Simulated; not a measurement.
# Timings for CH2BP: HF and r²SCAN

CH2BP (SMILES B=C=P) has 5 atoms, and is taken here as neutral and with spin multiplicity 1. A run at the r²SCAN-D4/def2-SVP level (56 basis functions) took 2.3 s, on 1 thread of an AMD EPYC (Zen 3).

Neighbour distances: C–P 1.66 Å, B–C 1.36 Å, P–H 1.43 Å, B–H 1.15 Å. Single points, computed with an electronic-structure code. Each one ran with 1 thread of an AMD EPYC (Zen 3).
- r²SCAN-D4 (def2-SVP, 56 functions; no search from other starts): 2.3 s; energy −405.16958 hartree
- HF (STO-3G, 21 functions): 0.33 s; energy −399.68861 hartree

No ratio is drawn from the two times, since the runs differ in settings.

The r²SCAN-D4/def2-SVP run was launched with `dft run input.yaml --threads 1 --pin off --max-ram 2610MiB --events-out events.jsonl --progress --plain --runs-dir runs`.

Each time is the wall time of a single run on a shared host, where other jobs can slow it. The program was a development build of December 2026, and later builds may differ in speed. Unless noted, its times include a search for a lower state from other starts. Results belong to these settings; their convergence is not shown here.
